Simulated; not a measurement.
C2H11B5: results and run times by method

C2H11B5 has 18 atoms, and is taken here with a charge of −1 and with spin multiplicity 2. A run at the B2PLYP/def2-TZVPD level (358 basis functions) needed 59 s, on 4 threads of an Arm Neoverse V2, building on an earlier run. Every run below took under five minutes.

Neighbour distances: B–C 1.52 to 1.73 Å, B–B 1.76 to 1.84 Å, C–H 1.10 to 1.11 Å, B–H 1.21 to 1.38 Å. Single points, computed with an electronic-structure code. Settings: def2-TZVPD (358 functions); unrestricted; no search from other starts. Each one ran with 4 threads of an Arm Neoverse V2.

Method   Energy (hartree)  Wall time  Notes
PBE-D4   −206.84091        48 s       started from an earlier run
PBE0-D4  −206.88823        67 s
B2PLYP   −206.90525        59 s       7 frozen orbitals; started from an earlier run

No ratio to PBE-D4 is drawn for PBE0-D4 or B2PLYP, because of different settings or a start from an earlier run. The highest filled level lies above zero in at least one run, where the extra charge is then held only by the finite basis.

The B2PLYP run was launched with:
    dft run in.yaml --threads 4 --pin off --events-out ev --progress --plain --max-ram 4787MiB

Times are wall-clock times, each measured once on a shared host, where other jobs can slow it. The times of the program are those of a development build of December 2026. The results hold for the settings shown, and need not be converged.
